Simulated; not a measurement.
# WSi6: results and run times by method

WSi6 has 7 atoms, and is taken here with a charge of +1 and with spin multiplicity 2. A run at the CCSD(T)/def2-SVP level (140 basis functions) needed 61 s, on 4 threads of an Arm Neoverse V2, building on an earlier run. Every run below took under five minutes.

Neighbour distances: W–Si 2.31 to 2.59 Å, Si–Si 2.32 to 2.70 Å. Single points, computed with an electronic-structure code. Settings: unrestricted; no search from other starts; core potential; started from an earlier run. Each one ran with 4 threads of an Arm Neoverse V2.

| Method | Basis | Energy (hartree) | Correlation energy (hartree) | Wall time | Notes |
| --- | --- | --- | --- | --- | --- |
| PBE-D4 | def2-TZVP (262 functions) | −1802.99180 | – | 9.5 s | also forces |
| revPBE-D4 | def2-TZVP (262 functions) | −1803.56186 | – | 8.5 s |  |
| r²SCAN-D4 | def2-TZVP (262 functions) | −1803.65131 | – | 28 s |  |
| HF | def2-TZVP (262 functions) | −1799.59740 | – | 84 s |  |
| PBE0-D4 | def2-TZVP (262 functions) | −1803.04974 | – | 26 s |  |
| r²SCAN0-D4 | def2-TZVP (262 functions) | −1803.54396 | – | 2.2 min |  |
| MP2 | def2-TZVP (262 functions) | −1800.62923 | −1.03180 | 19 s | 30 frozen orbitals |
| CCSD(T) | def2-SVP (140 functions) | −1799.93075 | −0.96095 | 61 s | 30 frozen orbitals |

No ratio to PBE-D4/def2-TZVP is drawn for the higher levels, since the runs differ in settings. ⟨S²⟩ of the unrestricted determinant reaches 2.39, against 0.75 for a pure spin state. The T1 diagnostic reaches 0.086, so coupled cluster is less dependable here than usual.

The CCSD(T)/def2-SVP run was launched with `dft run in.yaml --threads 4 --pin off --events-out ev --progress --plain --max-ram 4787MiB`.

Times are wall-clock times, each measured once on a host shared with other jobs, which makes it rough. The times of the program are those of a development build of December 2026. Results belong to these settings; their convergence is not shown here.
